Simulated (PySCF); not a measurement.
# How long does PBE0 take for C4H4F2?

C4H4F2 (SMILES CC1=CC1(F)F) has 10 atoms, and is taken here as neutral and with spin multiplicity 1. An NMR calculation at the PBE0/pcSseg-1 level (122 basis functions) took 13 s in PySCF, on 1 thread of an Arm Neoverse N1. Every run below took under five minutes.

Neighbour distances: C–F 1.35 Å, C–C 1.32 to 1.47 Å, C–H 1.09 to 1.10 Å. NMR calculations, run with PySCF 2.14.0 (with in-house routines). Settings: density fitting. Each one ran with 1 thread of an Arm Neoverse N1.

| Method | Basis | Mean C shielding (ppm) | Mean H shielding (ppm) | HOMO–LUMO gap (eV) | Wall time | Notes |
| --- | --- | --- | --- | --- | --- | --- |
| KT3 | pcSseg-2 (272 functions) | 87.5 | 27.95 | 5.55 | 62 s |  |
| PBE0 | pcSseg-1 (122 functions) | 88.5 | 27.56 | 8.17 | 13 s | continuum solvent, methanol |

No ratio is drawn from the two times, since the runs differ in settings.

Each time is the wall time of a single run on a host shared with other jobs, which makes it rough. Results belong to these settings; their convergence is not shown here.
